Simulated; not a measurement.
# C7H9N at 8 levels of theory: results, times and hardware

C7H9N has 17 atoms, and is taken here with a charge of +1 and with spin multiplicity 2. A run at the CCSD(T)/def2-TZVPP level (374 basis functions) needed 4.7 min, on one NVIDIA H100 GPU and 2 threads of an AMD EPYC 7R13 (Zen 3). Every run below took under five minutes.

Neighbour distances: C–N 1.39 Å, C–C 1.38 to 1.50 Å, N–H 1.01 Å, C–H 1.08 to 1.09 Å. Single points, computed with an electronic-structure code. Settings: unrestricted. Each one ran with one NVIDIA H100 GPU and 2 threads of an AMD EPYC 7R13 (Zen 3).

| Method | Basis | Energy (hartree) | Correlation energy (hartree) | Wall time | Notes |
| --- | --- | --- | --- | --- | --- |
| PBE-D4 | def2-TZVPP (374 functions) | −326.35561 | – | 10 s |  |
| r²SCAN-D4 | def2-TZVPP (374 functions) | −326.58057 | – | 18 s |  |
| B3LYP-D4 | def2-TZVPP (374 functions) | −326.79751 | – | 10 s |  |
| PBE0-D4 | def2-TZVPP (374 functions) | −326.38521 | – | 11 s |  |
| ωB97M-V | def2-TZVPP (374 functions) | −326.61946 | – | 24 s |  |
| B2PLYP | def2-TZVPP (374 functions) | −326.47221 | – | 16 s | 8 frozen orbitals |
| MP2 | def2-QZVPP (726 functions) | −326.00909 | −1.34085 | 19 s | 8 frozen orbitals |
| CCSD(T) | def2-TZVPP (374 functions) | −326.04377 | −1.38933 | 4.7 min | 8 frozen orbitals |

No ratio to PBE-D4/def2-TZVPP is drawn for the higher levels, because of different settings or searches for a lower state. ⟨S²⟩ of the unrestricted determinant reaches 1.10, against 0.75 for a pure spin state.

The CCSD(T)/def2-TZVPP run was launched with `dft run in.yaml --threads 2 --pin off --events-out ev --progress --plain --max-ram 32768MiB --backend cuda --devices 0, --max-vram 18GiB`.

Times are wall-clock times, each measured once on a shared host, where other jobs can slow it. Other jobs may have used the GPU too. The program was a development build of December 2026, and later builds may differ in speed. Unless noted, its times include a search for a lower state from other starts. The results hold for the settings shown, and need not be converged.
